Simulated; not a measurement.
# Si2H2ClF at 2 levels of theory: results, times and hardware

Si2H2ClF (SMILES F[SiH]=[SiH]Cl) has 6 atoms, and is taken here as neutral and with spin multiplicity 1. A run at the r²SCAN-D4/def2-SVP level (78 basis functions) took 7.2 s, on 1 thread of an Intel Xeon at 2.5 GHz (Skylake/Cascade Lake). Every run below took under ten seconds.

Neighbour distances: Si–Cl 2.04 Å, Si–Si 2.23 Å, Si–F 1.63 Å, Si–H 1.47 to 1.48 Å. Single points, computed with an electronic-structure code. Each one ran with 1 thread of an Intel Xeon at 2.5 GHz (Skylake/Cascade Lake).

| Method | Basis | Energy (hartree) | HOMO–LUMO gap (eV) | Wall time | Notes |
| --- | --- | --- | --- | --- | --- |
| r²SCAN-D4 | def2-SVP (78 functions) | −1139.72440 | 2.17 | 7.2 s | no search from other starts |
| HF | STO-3G (34 functions) | −1124.96697 | – | 1.5 s |  |

No ratio is drawn from the two times, since the runs differ in settings. A busy host probably lengthened the run of r²SCAN-D4/def2-SVP.

The r²SCAN-D4/def2-SVP run was launched with `dft run input.yaml --threads 1 --pin off --max-ram 2610MiB --events-out events.jsonl --progress --plain --runs-dir runs`.

Each time is the wall time of a single run on a shared host, where other jobs can slow it. The times of the program are those of a development build of December 2026. Unless noted, its times include a search for a lower state from other starts. The results hold for the settings shown, and need not be converged.
